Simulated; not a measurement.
# How long does r²SCAN take for Nb2N5?

The system is a crystal of composition Nb2N5. A run at the r²SCAN level (7 atoms, 6×6×4 k mesh) needed 11 s, on 2 threads of an Arm Neoverse V2. Every run below took under a minute.

Cell: 7 atoms, space group C2/m, edges of 6.872, 6.872 and 4.053 Å, angles of 90.6°, 90.6° and 33.1°, 14.92 Å³ per atom. Single point with forces, stress and populations, run with an electronic-structure code. Settings: plane waves to 420 eV with PAW; a 6×6×4 k mesh; spin-polarised. PBEsol took 8.1 s on 2 threads of an AMD EPYC 9R45 (Zen 5). Result: no gap, pressure 3.8 GPa, largest force 2.019 eV/Å, net moment 3.04 μB.

The forces show that the atoms are well away from equilibrium.

Another cell: 7 atoms, space group C2/m, edges of 6.886, 6.886 and 4.078 Å, angles of 90.7°, 90.7° and 33°, 15.06 Å³ per atom. Single point with forces and stress, computed with an electronic-structure code. Settings: plane waves to 500 eV with PAW; a 6×6×4 k mesh; no spin polarisation. r²SCAN took 11 s on 2 threads of an Arm Neoverse V2. Result: no gap, pressure 4.7 GPa, largest force 2.480 eV/Å.

The forces show that the atoms are well away from equilibrium.

The r²SCAN run was launched with `dft run input.yaml --threads 2 --pin off --max-ram 5120MiB --backend cpu --events-out ev --progress --plain --runs-dir out`.

Each time is the wall time of a single run on a shared host, where other jobs can slow it. The times of the program are those of a development build of December 2026. The results hold for the settings shown, and need not be converged.
